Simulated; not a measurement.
# C4H10SSi at 3 levels of theory: results, times and hardware

C4H10SSi (SMILES S[SiH]1CCCC1) has 16 atoms, and is taken here as neutral and with spin multiplicity 1. A run at the CCSD(T)/def2-SVP level (142 basis functions) needed 18 s, on 4 threads of an Arm Neoverse V2. Every run below took under a minute.

Neighbour distances include: Si–S 2.17 Å, Si–C 1.91 Å, C–C 1.54 to 1.55 Å, S–H 1.36 Å. Single points, computed with an electronic-structure code. Each run used 4 threads of an Arm Neoverse V2.
- MP2 (def2-TZVPP, 348 functions; 14 frozen orbitals): 7.8 s; energy −844.86976 hartree, correlation energy −0.99116 hartree
- CCSD(T) (def2-SVP, 142 functions; 14 frozen orbitals): 18 s; energy −844.36990 hartree, correlation energy −0.90164 hartree

No ratio is drawn from the two times, since the runs differ in settings.

Another geometry was used too. Neighbour distances include: Si–S 2.16 Å, Si–C 1.90 to 1.91 Å, C–C 1.53 Å, S–H 1.33 Å. Single point, run with an electronic-structure code. Settings: def2-SVP (142 functions); no search from other starts. r²SCAN-D4 took 1.9 s on 4 threads of an Arm Neoverse V2. Result: energy −845.69116 hartree.

The CCSD(T)/def2-SVP run was launched with `dft run input.yaml --threads 4 --pin off --max-ram 7830MiB --events-out events.jsonl --progress --plain --runs-dir runs`.

Each time is the wall time of a single run on a host shared with other jobs, which makes it rough. The program was a development build of December 2026, and later builds may differ in speed. Unless noted, its times include a search for a lower state from other starts. Results belong to these settings; their convergence is not shown here.
